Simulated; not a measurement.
# The cost of calculations on Al2H2Br2F2

Al2H2Br2F2 (SMILES [F][AlH-]1[F+][AlH-]([Br])[Br+]1) has 8 atoms, and is taken here as neutral and with spin multiplicity 1. A run at the CCSD(T)/def2-SVP level (138 basis functions) finished in 47 s, on 2 threads of an Arm Neoverse V1. Every run below took under a minute.

Neighbour distances: Al–Br 2.25 to 2.47 Å, Al–F 1.66 to 1.83 Å, Al–H 1.56 Å. Single points, run with an electronic-structure code. Each run used 2 threads of an Arm Neoverse V1.

| Method | Basis | Energy (hartree) | Correlation energy (hartree) | HOMO–LUMO gap (eV) | Dipole (D) | Wall time | Notes |
| --- | --- | --- | --- | --- | --- | --- | --- |
| PBE0 | def2-SVPD (192 functions) | −5832.46059 | – | 7.87 | 0.74 | 12 s | also forces |
| MP2 | def2-TZVPP (270 functions) | −5830.37542 | −1.21140 | – | – | 14 s | 30 frozen orbitals |
| CCSD(T) | def2-SVP (138 functions) | −5829.11044 | −1.00140 | – | – | 47 s | 30 frozen orbitals |

No ratio to PBE0/def2-SVPD is drawn for MP2/def2-TZVPP or CCSD(T)/def2-SVP, since the runs differ in settings.

The CCSD(T)/def2-SVP run was launched with `dft run input.yaml --threads 2 --pin off --max-ram 6090MiB --events-out events.jsonl --progress --plain --runs-dir runs`.

Each time is the wall time of a single run on a host shared with other jobs, which makes it rough. The times of the program are those of a development build of December 2026. Unless noted, its times include a search for a lower state from other starts. Results belong to these settings; their convergence is not shown here.
